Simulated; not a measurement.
# How long does HSE06 take for AuS?

The system is a crystal of composition AuS. A run at the HSE06 level (2 atoms, 6×6×6 k mesh) needed 20 s, on 2 threads of an Arm Neoverse V1. Every run below took under a minute.

Cell: 2 atoms, space group F-43m, edges of 4.005 Å, angles of 60°, 22.71 Å³ per atom. Single points with forces and stress, computed with an electronic-structure code. Settings: no spin polarisation. Each run used 2 threads of an Arm Neoverse V1.

| Method | Basis | k mesh | Gap (eV) | Pressure (GPa) | Wall time | Notes |
| --- | --- | --- | --- | --- | --- | --- |
| PBE | PAW, 420 eV | 10×10×10 | none | 0.0 | 1.7 s |  |
| r²SCAN | PAW, 500 eV | 10×10×10 | none | −2.1 | 5.7 s | also populations and fields on a grid |
| HSE06 | PAW, 420 eV | 6×6×6 | none | −2.3 | 20 s | also populations and fields on a grid |

No ratio to PBE is drawn for r²SCAN or HSE06, since the runs differ in settings.

The HSE06 run was launched with `dft run input.yaml --threads 2 --pin off --max-ram 2662MiB --backend cpu --events-out ev --progress --plain --runs-dir out`.

Each time is the wall time of a single run on a host shared with other jobs, which makes it rough. The times of the program are those of a development build of December 2026. The results hold for the settings shown, and need not be converged.
